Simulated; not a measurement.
# The cost of calculations on C5H10SSi

C5H10SSi (SMILES [SiH3]CC1C=CSC1) has 17 atoms, and is taken here as neutral and with spin multiplicity 1. A run at the r²SCAN-D4/def2-SVP level (156 basis functions) finished in 2.4 s, on 4 threads of an Arm Neoverse V1. Every run below took under ten seconds.

Neighbour distances include: C–S 1.75 to 1.83 Å, Si–C 1.90 Å, C–C 1.32 to 1.53 Å, Si–H 1.46 Å. Single points, run with an electronic-structure code. Each run used 4 threads of an Arm Neoverse V1.
- r²SCAN-D4 (def2-SVP, 156 functions; no search from other starts): 2.4 s; energy −883.67458 hartree
- HF (STO-3G, 53 functions): 0.22 s; energy −871.63549 hartree

No ratio is drawn from the two times, since the runs differ in settings.

The r²SCAN-D4/def2-SVP run was launched with `dft run input.yaml --threads 4 --pin off --max-ram 7830MiB --events-out events.jsonl --progress --plain --runs-dir runs`.

Each time is the wall time of a single run on a shared host, where other jobs can slow it. The times of the program are those of a development build of December 2026. Unless noted, its times include a search for a lower state from other starts. The results hold for the settings shown, and need not be converged.
